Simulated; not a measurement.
# B7N7: results and run times by method

B7N7 has 14 atoms, and is taken here with a charge of −1 and with spin multiplicity 2. A run at the B2PLYP/def2-TZVP level (434 basis functions) needed 7.0 s, on one NVIDIA H100 GPU and 2 threads of an AMD EPYC 7R13 (Zen 3), building on an earlier run. Every run below took under ten seconds.

Neighbour distances: B–N 1.29 to 1.55 Å, B–B 1.77 to 2.09 Å. Single points, run with an electronic-structure code. Settings: def2-TZVP (434 functions); unrestricted; no search from other starts; density fitting. Each run used one NVIDIA H100 GPU and 2 threads of an AMD EPYC 7R13 (Zen 3).
- PBE-D4 (started from an earlier run): 4.6 s; energy −556.92571 hartree
- PBE0-D4: 5.5 s; energy −556.92906 hartree
- B2PLYP (14 frozen orbitals; started from an earlier run): 7.0 s; energy −557.13352 hartree

No ratio to PBE-D4 is drawn for PBE0-D4 or B2PLYP, because of different settings or a start from an earlier run.

The B2PLYP run was launched with `dft run in.yaml --threads 2 --pin off --events-out ev --progress --plain --max-ram 22528MiB --backend cuda --devices 0, --max-vram 18GiB`.

Each time is the wall time of a single run on a host shared with other jobs, which makes it rough. Other jobs may have used the GPU too. The times of the program are those of a development build of December 2026. Results belong to these settings; their convergence is not shown here.
